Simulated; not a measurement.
# The cost of calculations on CH4LiSi

CH4LiSi has 7 atoms, and is taken here as neutral and with spin multiplicity 2. A run at the CCSD(T)/def2-TZVP level (106 basis functions) finished in 22 s, on 1 thread of an Arm Neoverse V1. Every run below took under a minute.

Neighbour distances include: Si–C 2.02 Å, Li–Si 2.34 Å, Li–C 2.18 Å, Si–H 1.61 Å. Single points, computed with an electronic-structure code. Settings: unrestricted. Hardware for each run: 1 thread of an Arm Neoverse V1.

| Method | Basis | Energy (hartree) | Correlation energy (hartree) | Dipole (D) | Wall time | Notes |
| --- | --- | --- | --- | --- | --- | --- |
| PBE0 | def2-TZVPD (133 functions) | −337.30087 | – | 5.82 | 6.6 s | also forces |
| CCSD(T) | def2-TZVP (106 functions) | −336.92108 | −0.37479 | – | 22 s | 6 frozen orbitals |

No cost ratio is given, since the runs differ in settings.

The CCSD(T)/def2-TZVP run was launched with `dft run input.yaml --threads 1 --pin off --max-ram 2610MiB --events-out events.jsonl --progress --plain --runs-dir runs`.

Times are wall-clock times, each measured once on a shared host, where other jobs can slow it. The times of the program are those of a development build of December 2026. Unless noted, its times include a search for a lower state from other starts. Results belong to these settings; their convergence is not shown here.
